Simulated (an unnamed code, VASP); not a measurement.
# CdZn3S4 at 2 levels of theory: results, times and hardware

The system is a crystal of composition CdZn3S4. A relaxation of cell and atoms at the r²SCAN+rVV10 level (8 atoms, 4×6×4 k mesh) took 92 min in VASP, with 1 MPI rank on an Intel Xeon.

Starting cell: 8 atoms, space group Pm, edges of 6.340, 3.850 and 6.717 Å, angles of 90°, 90.1° and 90°, 20.49 Å³ per atom. Relaxation of cell and atoms, computed with VASP 6.6.1. Settings: plane waves to 550 eV with PAW (Cd, S, Zn); a 4×6×4 k mesh; no spin polarisation. r²SCAN+rVV10 took 92 min with 1 MPI rank on an Intel Xeon. Result: relaxed volume 20.73 Å³/atom, gap 2.25 eV.

The time of r²SCAN+rVV10 includes a first relaxation with PBE, which took 17 min.

Starting cell: 8 atoms, space group P1, edges of 6.318, 3.861 and 6.732 Å, angles of 89.8°, 89° and 90.6°, 20.52 Å³ per atom. Relaxation of cell and atoms, computed with the unnamed code. Settings: plane waves to 420 eV with PAW; a 4×4×4 k mesh; no spin polarisation; PBEsol. Result: relaxed volume 20.51 Å³/atom, gap 1.70 eV.

Each step of the r²SCAN+rVV10 run was launched with `mpirun -np 1 vasp_std > vasp.out`.

Each time is the wall time of a single run on a host shared with other jobs, which makes it rough. The unnamed code was a development build of December 2026. Gaps are read on the k mesh, which can miss the band edges. Results belong to these settings; their convergence is not shown here.
